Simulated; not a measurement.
# C4H7ClOSi at 3 levels of theory: results, times and hardware

C4H7ClOSi (SMILES Cl[SiH]1CC=COC1) has 14 atoms, and is taken here as neutral and with spin multiplicity 1. A run at the CCSD(T)/def2-SVP level (141 basis functions) took 26 s, on 4 threads of an Arm Neoverse V1. Every run below took under a minute.

Neighbour distances include: Si–Cl 2.08 Å, Si–C 1.87 to 1.89 Å, C–O 1.35 to 1.42 Å, C–C 1.34 to 1.51 Å. Single points, run with an electronic-structure code. Each run used 4 threads of an Arm Neoverse V1.

| Method | Basis | Energy (hartree) | Correlation energy (hartree) | Wall time | Notes |
| --- | --- | --- | --- | --- | --- |
| MP2 | def2-TZVPP (337 functions) | −980.17546 | −1.19250 | 13 s | 15 frozen orbitals |
| CCSD(T) | def2-SVP (141 functions) | −979.49857 | −1.04048 | 26 s | 15 frozen orbitals |

No cost ratio is given, since the runs differ in settings.

Another geometry was used too. Neighbour distances include: Si–Cl 2.02 Å, Si–C 1.90 to 1.91 Å, C–O 1.35 to 1.42 Å, C–C 1.33 to 1.50 Å. Single point, run with an electronic-structure code. Settings: def2-SVP (141 functions); no search from other starts. r²SCAN-D4 took 2.0 s on 4 threads of an Arm Neoverse V1. Result: energy −980.98696 hartree.

The CCSD(T)/def2-SVP run was launched with `dft run input.yaml --threads 4 --pin off --max-ram 7830MiB --events-out events.jsonl --progress --plain --runs-dir runs`.

Each time is the wall time of a single run on a shared host, where other jobs can slow it. The program was a development build of December 2026, and later builds may differ in speed. Unless noted, its times include a search for a lower state from other starts. Results belong to these settings; their convergence is not shown here.
